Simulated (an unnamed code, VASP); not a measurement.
# NiSi32: results and run times by method

The system is a supercell of composition NiSi32.

Cell: 33 atoms, edges of 9.474 Å, angles of 109.5°, 19.84 Å³ per atom. Single points with forces, computed with the unnamed code. Settings: no spin polarisation. Each one ran with one NVIDIA H100 GPU and 2 threads of an AMD EPYC 7R13 (Zen 3).

| Method | Basis | k mesh | Gap (eV) | Largest force (eV/Å) | Wall time |
| --- | --- | --- | --- | --- | --- |
| LDA | PAW (an earlier set), 420 eV | 1×1×1 shifted | 1.24 | 0.204 | 2.2 s |
| PBE | PAW (an earlier set), 420 eV | 2×2×2 shifted | 0.81 | 0.062 | 2.9 s |
| r²SCAN | PAW (an earlier set), 500 eV | 1×1×1 shifted | 1.51 | 0.132 | 2.6 s |

No ratio to PBE is drawn for r²SCAN, since the runs differ in settings.

Cell: 33 atoms, edges of 9.474 Å, angles of 109.5°, 19.84 Å³ per atom. Its atoms' positions may differ from those above. Single points with forces and stress, computed with VASP 6.6.1. Settings: plane waves to 520 eV with PAW (Ni, Si); a 1×1×1 k mesh; no spin polarisation. Each run used 1 MPI rank on an Intel Xeon.

| Method | Gap (eV) | Pressure (GPa) | Largest force (eV/Å) | Notes |
| --- | --- | --- | --- | --- |
| PBE | – | 0.0 | 0.022 |  |
| PBE0 | 2.06 | −2.2 | 0.189 | PRECFOCK = Fast |

Each step of the PBE0 run was launched with `mpirun -np 1 vasp_gam > vasp.out`.

Times are wall-clock times, each measured once on a shared host, where other jobs can slow it. Other jobs may have used the GPU too. The unnamed code was a development build of December 2026, and later builds may differ in speed. Gaps lie between the cell's highest filled and lowest empty level on the k mesh. The 1×1×1 mesh is coarse, and a denser one would cost more. The results hold for the settings shown, and need not be converged.
